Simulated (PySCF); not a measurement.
# What OLYP and PBE0 cost for C6H11NSi

C6H11NSi (SMILES Cn1ccc(C[SiH3])c1) has 19 atoms, and is taken here as neutral and with spin multiplicity 1. An NMR calculation at the PBE0/pcSseg-1 level (198 basis functions) finished in 30 s in PySCF, on 1 thread of an Arm Neoverse V1.

Neighbour distances include: Si–C 1.91 Å, C–N 1.36 to 1.43 Å, C–C 1.37 to 1.49 Å, Si–H 1.46 to 1.47 Å. NMR calculations with field gradients, computed with PySCF 2.14.0 (with in-house routines). Settings: density fitting. Hardware for each run: 1 thread of an Arm Neoverse V1.

| Method | Basis | Mean C shielding (ppm) | Mean H shielding (ppm) | HOMO–LUMO gap (eV) | Wall time | Notes |
| --- | --- | --- | --- | --- | --- | --- |
| OLYP | def2-SVPD (252 functions) | 110.6 | 27.73 | 4.46 | 68 s | also a triplet excitation |
| PBE0 | pcSseg-1 (198 functions) | 97.8 | 27.55 | 6.80 | 30 s |  |

No cost ratio is given, since the runs differ in settings.

Each time is the wall time of a single run on a host shared with other jobs, which makes it rough. Results belong to these settings; their convergence is not shown here.
